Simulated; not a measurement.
# What PBE and r²SCAN cost for Zr31GeO64

The system is a supercell of composition Zr31GeO64 with a charge of +1 per cell. A run at the r²SCAN level (96 atoms, 1×1×1 k mesh) needed 69 s, on 8 threads of an Arm Neoverse V1.

Cell: 96 atoms, edges of 10.379, 10.483 and 10.758 Å, angles of 90°, 99.7° and 90°, 12.02 Å³ per atom. Single points with forces, computed with an electronic-structure code. Settings: spin-polarised; total moment held. Hardware for each run: 8 threads of an Arm Neoverse V1.

| Method | Basis | k mesh | Gap (eV) | Largest force (eV/Å) | Net moment (μB) | Wall time | Notes |
| --- | --- | --- | --- | --- | --- | --- | --- |
| PBE | PAW (an earlier set), 420 eV | 2×2×2 shifted | 0.06 | 0.106 | 1.00 | 5.8 min | started from an earlier run; also populations, field gradients and analysis of states |
| r²SCAN | PAW (an earlier set), 500 eV | 1×1×1 | 0.12 | 0.377 | 1.00 | 69 s |  |

No cost ratio is given, since the runs differ in settings.

The r²SCAN run was launched with `dft run input.yaml --threads 8 --pin off --max-ram 19783MiB --backend cpu --events-out ev --progress --plain --runs-dir out`.

Each time is the wall time of a single run on a host shared with other jobs, which makes it rough. The times of the program are those of a development build of December 2026. With spin, its times can include a search for a lower state. Gaps lie between the cell's highest filled and lowest empty level on the k mesh. Results belong to these settings; their convergence is not shown here.
